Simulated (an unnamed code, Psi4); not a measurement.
# C2H3N3 at 14 levels of theory: results, times and hardware

C2H3N3 (SMILES c1nc[nH]n1) has 8 atoms, and is taken here as neutral and with spin multiplicity 3, which need not be its ground state. A run at the CCSD(T)/def2-SVP level (85 basis functions) needed 1.7 min in the unnamed code, on 1 thread of an Arm Neoverse V1.

Neighbour distances: N–N 1.34 Å, C–N 1.31 to 1.35 Å, N–H 1.01 Å, C–H 1.08 Å. Single points, computed with the unnamed code. Settings: def2-SVP (85 functions); unrestricted. Each one ran with 1 thread of an Arm Neoverse V1.

| Method | Energy (hartree) | Correlation energy (hartree) | Wall time | Notes |
| --- | --- | --- | --- | --- |
| PBE | −241.61159 | – | 15 s |  |
| SVWN5 | −239.87483 | – | 12 s |  |
| r²SCAN | −241.76028 | – | 23 s |  |
| HF | −240.47952 | – | 6.3 s |  |
| B3LYP | −241.88779 | – | 15 s |  |
| PBE0 | −241.62152 | – | 16 s |  |
| ωB97M-V | −241.80147 | – | 2.4 min |  |
| PBE-QIDH | −241.50692 | – | 14 s | 5 frozen orbitals |
| MP2 | −241.14387 | −0.66436 | 6.6 s | 5 frozen orbitals |
| RPA@PBE | −241.51561 | −1.09240 | 33 s | 5 frozen orbitals |
| CCSD(T) | −241.22185 | −0.74233 | 1.7 min | 5 frozen orbitals |

No ratio to PBE is drawn for the higher levels, because of different settings or searches for a lower state. ⟨S²⟩ of the unrestricted determinant reaches 2.24, against 2.00 for a pure spin state. MP2 gives 89 % of the correlation energy of CCSD(T).

The geometry is the same as above. Single points, run with Psi4 1.11. Settings: def2-SVP (85 functions); unrestricted.

| Method | Energy (hartree) | Correlation energy (hartree) | Dipole (D) | Notes |
| --- | --- | --- | --- | --- |
| PBE | −241.61159 | – | 2.40 | also forces |
| HF | −240.47952 | – | 2.34 |  |
| ωB97M-V | −241.80146 | – | 2.40 |  |
| DSD-PBEP86 | −241.38181 | – | – | 5 frozen orbitals; density fitting for correlation |
| MP2 | −241.14387 | −0.66436 | – | 5 frozen orbitals |
| MP3 | −241.17631 | −0.69679 | – | 5 frozen orbitals |
| CCSD | −241.19573 | −0.71621 | – | 5 frozen orbitals |

⟨S²⟩ of the unrestricted determinant reaches 2.24, against 2.00 for a pure spin state. MP2 gives 93 % of the correlation energy of CCSD. The T1 diagnostic reaches 0.046, so coupled cluster is less dependable here than usual.

The CCSD(T) run was launched with `dft run job.yaml --threads 1 --pin off --max-ram 3480MiB --events-out events.jsonl --progress --plain --runs-dir runs`.

Times are wall-clock times, each measured once on a host shared with other jobs, which makes it rough. The unnamed code was a development build of December 2026, and later builds may differ in speed. Unless noted, its times include a search for a lower state from other starts. The results hold for the settings shown, and need not be converged.
